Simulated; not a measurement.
# The cost of calculations on C2H2O2

C2H2O2 has 6 atoms, and is taken here as neutral and with spin multiplicity 1. A run at the CCSD(T)/def2-TZVPP level (152 basis functions) took 21 s, on 2 threads of an Arm Neoverse V2. Every run below took under a minute.

Neighbour distances: C–O 1.23 to 1.31 Å, C–C 1.39 Å, O–H 0.97 Å, C–H 1.10 Å. Single points, run with an electronic-structure code. Hardware for each run: 2 threads of an Arm Neoverse V2.

| Method | Basis | Energy (hartree) | Correlation energy (hartree) | HOMO–LUMO gap (eV) | Dipole (D) | Wall time | Notes |
| --- | --- | --- | --- | --- | --- | --- | --- |
| LDA | def2-TZVPP (152 functions) | −226.05399 | – | 1.84 | – | 0.60 s |  |
| revPBE-D4 | def2-TZVPP (152 functions) | −227.78127 | – | 2.09 | – | 1.0 s |  |
| B97M-V | def2-TZVPP (152 functions) | −227.78873 | – | 2.93 | – | 3.5 s |  |
| r²SCAN-D4 | def2-TZVPP (152 functions) | −227.71251 | – | 2.62 | 2.65 | 2.3 s | also forces |
| HSE06-D4 | def2-TZVPP (152 functions) | −227.56487 | – | 3.79 | – | 1.4 s |  |
| PBE0-D4 | def2-TZVPP (152 functions) | −227.57549 | – | 4.59 | – | 1.2 s |  |
| r²SCANh-D4 | def2-TZVPP (152 functions) | −227.69514 | – | 3.56 | – | 2.4 s |  |
| B2PLYP | def2-TZVPP (152 functions) | −227.66573 | – | – | – | 2.4 s | 4 frozen orbitals |
| MP2 | def2-QZVPP (288 functions) | −227.41673 | −0.81384 | – | – | 7.5 s | 4 frozen orbitals |
| RPA@PBE | def2-TZVPP (152 functions) | −227.72943 | −1.19986 | – | – | 2.2 s | 4 frozen orbitals |
| CCSD(T) | def2-TZVPP (152 functions) | −227.40074 | −0.80798 | – | – | 21 s | 4 frozen orbitals |

At the same numerical settings on the same kind of machine, B2PLYP/def2-TZVPP took about 2.4 times as long as revPBE-D4/def2-TZVPP, RPA@PBE/def2-TZVPP about 2.2 times and CCSD(T)/def2-TZVPP about 21 times. No ratio to revPBE-D4/def2-TZVPP is drawn for r²SCAN-D4/def2-TZVPP or MP2/def2-QZVPP, since the runs differ in settings.

The CCSD(T)/def2-TZVPP run was launched with `dft run in.yaml --threads 2 --pin off --events-out ev --progress --plain --max-ram 4352MiB`.

Each time is the wall time of a single run on a shared host, where other jobs can slow it. The program was a development build of December 2026, and later builds may differ in speed. Unless noted, its times include a search for a lower state from other starts. The results hold for the settings shown, and need not be converged.
